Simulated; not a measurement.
CH7AsB: results and run times by method

CH7AsB (SMILES BC[AsH3+]) has 10 atoms, and is taken here with a charge of +1 and with spin multiplicity 1. A run at the CCSD(T)/def2-TZVP level (152 basis functions) finished in 34 s, on 2 threads of an Arm Neoverse V1.

Neighbour distances include: C–As 1.97 Å, B–C 1.59 Å, As–H 1.47 Å, C–H 1.10 Å. Single points, run with an electronic-structure code. Each run used 2 threads of an Arm Neoverse V1.

Method     Basis                    Energy (hartree)  Wall time  Notes
r²SCAN-D4  def2-SVP (95 functions)  −2302.34193       1.5 s      no search from other starts
HF         STO-3G (35 functions)    −2274.94662       0.16 s

No cost ratio is given, since the runs differ in settings.

Another geometry was used too. Neighbour distances include: C–As 1.93 Å, B–C 1.58 Å, As–H 1.51 Å, C–H 1.11 Å. Single point, run with an electronic-structure code. Settings: def2-TZVP (152 functions). CCSD(T) (11 frozen orbitals) took 34 s on 2 threads of an Arm Neoverse V1. Result: energy −2301.15545 hartree, correlation energy −0.58867 hartree.

The CCSD(T)/def2-TZVP run was launched with:
    dft run input.yaml --threads 2 --pin off --max-ram 4350MiB --events-out events.jsonl --progress --plain --runs-dir runs

Times are wall-clock times, each measured once on a host shared with other jobs, which makes it rough. The times of the program are those of a development build of December 2026. Unless noted, its times include a search for a lower state from other starts. The results hold for the settings shown, and need not be converged.
